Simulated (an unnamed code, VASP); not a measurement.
# Timings for LiScF4: PBEsol and r²SCAN

The system is a crystal of composition LiScF4. A relaxation of cell and atoms at the r²SCAN+rVV10 level (6 atoms, 6×8×6 k mesh) needed 78 s in the unnamed code, on 2 threads of an Arm Neoverse V2.

Starting cell: 6 atoms, space group Cmmm, edges of 4.681, 3.193 and 4.681 Å, angles of 90°, 91° and 90°, 11.66 Å³ per atom. Relaxation of cell and atoms, run with the unnamed code. Settings: plane waves to 500 eV with PAW; a 6×8×6 k mesh; no spin polarisation. r²SCAN+rVV10 took 78 s on 2 threads of an Arm Neoverse V2. Result: relaxed volume 11.37 Å³/atom, gap 6.65 eV.

The cell is the same as at the start above. Single point with forces and stress, computed with VASP 6.6.1. Settings: plane waves to 750 eV with PAW (F, Li_sv, Sc_sv); a 4×8×4 k mesh; no spin polarisation; PBEsol. Result: gap 6.00 eV, pressure 0.4 GPa, largest force 0.108 eV/Å.

The r²SCAN+rVV10 run was launched with `dft run input.yaml --threads 2 --pin off --max-ram 2211MiB --backend cpu --events-out ev --progress --plain --runs-dir out`.

Times are wall-clock times, each measured once on a host shared with other jobs, which makes it rough. The times of the unnamed code are those of a development build of December 2026. Gaps are read on the k mesh, which can miss the band edges. The results hold for the settings shown, and need not be converged.
